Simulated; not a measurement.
# What PBE and CCSD(T) cost for CH8NOSi

CH8NOSi has 12 atoms, and is taken here as neutral and with spin multiplicity 2. A run at the CCSD(T)/def2-TZVPP level (247 basis functions) took 2.9 min, on 8 threads of an AMD EPYC 7B13 (Zen 3). Every run below took under five minutes.

Neighbour distances include: Si–N 1.72 Å, C–O 1.41 Å, Si–H 1.49 to 1.50 Å, O–H 0.96 Å. No bond of normal length joins CH4O and SiNH4, which come within 2.09 Å. Single points, run with an electronic-structure code. Settings: unrestricted. Each run used 8 threads of an AMD EPYC 7B13 (Zen 3).

| Method | Basis | Energy (hartree) | Correlation energy (hartree) | Wall time | Notes |
| --- | --- | --- | --- | --- | --- |
| BLYP-D4 | def2-TZVPP (247 functions) | −462.38413 | – | 1.6 s |  |
| PBE-D4 | def2-TZVPP (247 functions) | −462.07657 | – | 1.5 s |  |
| B97M-V | def2-TZVPP (247 functions) | −462.32087 | – | 4.7 s |  |
| r²SCAN-D4 | def2-TZVPP (247 functions) | −462.31094 | – | 2.5 s |  |
| HF | STO-3G (32 functions) | −455.16198 | – | 0.15 s |  |
| B3LYP-D4 | def2-TZVPP (247 functions) | −462.47522 | – | 2.2 s |  |
| PBE0-D4 | def2-TZVPP (247 functions) | −462.11651 | – | 2.5 s |  |
| ωB97M-V | def2-TZVPP (247 functions) | −462.32331 | – | 5.5 s |  |
| B2PLYP | def2-TZVPP (247 functions) | −462.17471 | – | 3.1 s | 8 frozen orbitals |
| MP2 | def2-QZVPP (481 functions) | −461.65828 | −0.81405 | 14 s | 8 frozen orbitals |
| RPA@PBE | def2-TZVPP (247 functions) | −462.05837 | −1.28256 | 3.8 s | 8 frozen orbitals |
| CCSD(T) | def2-TZVPP (247 functions) | −461.65833 | −0.83208 | 2.9 min | 8 frozen orbitals |

No ratio to PBE-D4/def2-TZVPP is drawn for the higher levels, because of different settings or searches for a lower state.

The CCSD(T)/def2-TZVPP run was launched with `dft run in.yaml --threads 8 --pin off --events-out ev --progress --plain --max-ram 19148MiB`.

Times are wall-clock times, each measured once on a shared host, where other jobs can slow it. The times of the program are those of a development build of December 2026. Unless noted, its times include a search for a lower state from other starts. Results belong to these settings; their convergence is not shown here.
